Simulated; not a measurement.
# Timings for C3H3ClFGaO2: LDA, CCSD(T) and more

C3H3ClFGaO2 (SMILES [F][Ga-]1([Cl])[O]C=CC=[O+]1) has 11 atoms, and is taken here as neutral and with spin multiplicity 1. A run at the CCSD(T)/def2-TZVPP level (318 basis functions) needed 15 s, on one NVIDIA H100 GPU and 2 threads of an AMD EPYC 7R13 (Zen 3).

Neighbour distances include: Ga–Cl 2.13 Å, Ga–F 1.75 Å, Ga–O 1.90 Å, C–O 1.27 Å. Single points, computed with an electronic-structure code. Hardware for each run: one NVIDIA H100 GPU and 2 threads of an AMD EPYC 7R13 (Zen 3).

| Method | Basis | Energy (hartree) | Correlation energy (hartree) | HOMO–LUMO gap (eV) | Dipole (D) | Wall time | Notes |
| --- | --- | --- | --- | --- | --- | --- | --- |
| LDA | def2-TZVPP (318 functions) | −2744.52882 | – | 3.38 | – | 11 s |  |
| revPBE-D4 | def2-TZVPP (318 functions) | −2751.47961 | – | 3.44 | – | 10 s |  |
| B97M-V | def2-TZVPP (318 functions) | −2751.22949 | – | 3.87 | – | 7.5 s |  |
| r²SCAN-D4 | def2-TZVPP (318 functions) | −2751.58132 | – | 3.78 | 5.75 | 14 s | also forces |
| HSE06-D4 | def2-TZVPP (318 functions) | −2750.97842 | – | 4.65 | – | 12 s |  |
| PBE0-D4 | def2-TZVPP (318 functions) | −2751.00372 | – | 5.43 | – | 9.5 s |  |
| ωB97X-V | def2-TZVPP (318 functions) | −2751.42850 | – | 9.82 | – | 14 s |  |
| PBE-QIDH | def2-TZVPP (318 functions) | −2750.52481 | – | – | – | 14 s | 20 frozen orbitals |
| MP2 | def2-QZVPP (591 functions) | −2749.59980 | −1.93179 | – | – | 13 s | 20 frozen orbitals |
| RPA@PBE | def2-TZVPP (318 functions) | −2749.90662 | −2.42955 | – | – | 8.0 s | 20 frozen orbitals |
| CCSD(T) | def2-TZVPP (318 functions) | −2749.26228 | −1.66347 | – | – | 15 s | 20 frozen orbitals |

No ratio to LDA/def2-TZVPP is drawn for the higher levels, because of different settings or a GPU on a shared host.

The CCSD(T)/def2-TZVPP run was launched with `dft run in.yaml --threads 2 --pin off --events-out ev --progress --plain --max-ram 32768MiB --backend cuda --devices 0, --max-vram 18GiB`.

Each time is the wall time of a single run on a host shared with other jobs, which makes it rough. Other jobs may have used the GPU too. The times of the program are those of a development build of December 2026. Unless noted, its times include a search for a lower state from other starts. The results hold for the settings shown, and need not be converged.
